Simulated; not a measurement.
# The cost of calculations on Zn16Se16O

The system is a supercell of composition Zn16Se16O. A run at the HSE06 level (33 atoms, 1×1×1 shifted k mesh) took 27 s, on one NVIDIA H100 GPU and 2 threads of an AMD EPYC 7R13 (Zen 3). Every run below took under a minute.

Cell: 33 atoms, edges of 9.812 Å, angles of 109.5°, 22.04 Å³ per atom. Single points with forces, computed with an electronic-structure code. Settings: no spin polarisation. Each one ran with one NVIDIA H100 GPU and 2 threads of an AMD EPYC 7R13 (Zen 3).
- LDA (plane waves to 420 eV with PAW (an earlier set); 1×1×1 shifted mesh): 6.9 s; gap 2.17 eV, largest force 0.474 eV/Å
- PBE (plane waves to 420 eV with PAW (an earlier set); 2×2×2 shifted mesh): 14 s; gap 1.83 eV, largest force 0.053 eV/Å
- r²SCAN (plane waves to 500 eV with PAW (an earlier set); 1×1×1 shifted mesh): 8.2 s; gap 2.49 eV, largest force 0.209 eV/Å
- HSE06 (plane waves to 420 eV with PAW (an earlier set); 1×1×1 shifted mesh): 27 s; gap 3.07 eV, largest force 0.189 eV/Å

No ratio to PBE is drawn for r²SCAN or HSE06, since the runs differ in settings. From LDA to HSE06 the gap goes from 2.17 to 3.07 eV. At one k point in this cell, the results of HSE06 may be off.

Each time is the wall time of a single run on a host shared with other jobs, which makes it rough. Other jobs may have used the GPU too. The program was a development build of December 2026, and later builds may differ in speed. Gaps lie between the cell's highest filled and lowest empty level on the k mesh. The 1×1×1 mesh is coarse, and a denser one would cost more. Results belong to these settings; their convergence is not shown here.
